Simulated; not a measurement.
# Li6O2 at 3 levels of theory: results, times and hardware

Li6O2 has 8 atoms, and is taken here with a charge of +1 and with spin multiplicity 2. A run at the PBE0-D4/def2-TZVP level (146 basis functions) needed 2.2 s, on 4 threads of an Arm Neoverse V2, building on an earlier run. Every run below took under ten seconds.

Neighbour distances: Li–O 1.63 to 1.81 Å, Li–Li 2.55 to 3.19 Å. Single points, run with an electronic-structure code. Settings: def2-TZVP (146 functions); unrestricted; no search from other starts; started from an earlier run. Hardware for each run: 4 threads of an Arm Neoverse V2.

| Method | Energy (hartree) | Wall time |
| --- | --- | --- |
| PBE-D4 | −195.42001 | 1.7 s |
| r²SCAN-D4 | −195.60982 | 3.7 s |
| PBE0-D4 | −195.43168 | 2.2 s |

No ratio to PBE-D4 is drawn for r²SCAN-D4 or PBE0-D4, because of a start from an earlier run.

The PBE0-D4 run was launched with `dft run in.yaml --threads 4 --pin off --events-out ev --progress --plain --max-ram 3916MiB`.

Times are wall-clock times, each measured once on a host shared with other jobs, which makes it rough. The program was a development build of December 2026, and later builds may differ in speed. The results hold for the settings shown, and need not be converged.
